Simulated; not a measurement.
The cost of calculations on Al2SnH2O

Al2SnH2O has 6 atoms, and is taken here as neutral and with spin multiplicity 1. A run at the r²SCAN-D4/def2-SVP level (86 basis functions) needed 3.6 s, on 1 thread of an Arm Neoverse V1. Every run below took under ten seconds.

Neighbour distances: Al–Sn 2.77 to 2.79 Å, Sn–O 2.51 Å, Al–O 1.69 to 1.75 Å, Al–H 1.56 Å. Single points, computed with an electronic-structure code. Each run used 1 thread of an Arm Neoverse V1.

Method     Basis                    Energy (hartree)  Wall time  Notes
r²SCAN-D4  def2-SVP (86 functions)  −775.40512        3.6 s      no search from other starts; core potential
HF         STO-3G (52 functions)    −6516.29352       0.95 s

No ratio is drawn from the two times, since the runs differ in settings.

The r²SCAN-D4/def2-SVP run was launched with:
    dft run input.yaml --threads 1 --pin off --max-ram 2610MiB --events-out events.jsonl --progress --plain --runs-dir runs

Each time is the wall time of a single run on a host shared with other jobs, which makes it rough. The program was a development build of December 2026, and later builds may differ in speed. Unless noted, its times include a search for a lower state from other starts. The results hold for the settings shown, and need not be converged.
